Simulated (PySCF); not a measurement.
# Timings for C2H2BF3: OPBE and PBE0

C2H2BF3 (SMILES BC(F)=C(F)F) has 8 atoms, and is taken here as neutral and with spin multiplicity 1. A TDDFT calculation at the PBE0/def2-SVPD level (145 basis functions) took 11 s in PySCF, on 1 thread of an Arm Neoverse V2. Every run below took under a minute.

Neighbour distances: C–F 1.32 to 1.36 Å, C–C 1.34 Å, B–C 1.54 Å, B–H 1.16 Å. TDDFT calculations with polarisability, run with PySCF 2.14.0 (with in-house routines). Settings: def2-SVPD (145 functions); density fitting. Each run used 1 thread of an Arm Neoverse V2.
- OPBE (3 singlets; continuum solvent, methanol): 7.3 s; lowest singlet excitation 4.72 eV, HOMO–LUMO gap 3.67 eV
- PBE0 (6 singlets and 2 triplets): 11 s; lowest singlet excitation 5.21 eV, HOMO–LUMO gap 5.71 eV

No cost ratio is given, since the runs differ in settings.

Times are wall-clock times, each measured once on a shared host, where other jobs can slow it. Results belong to these settings; their convergence is not shown here.
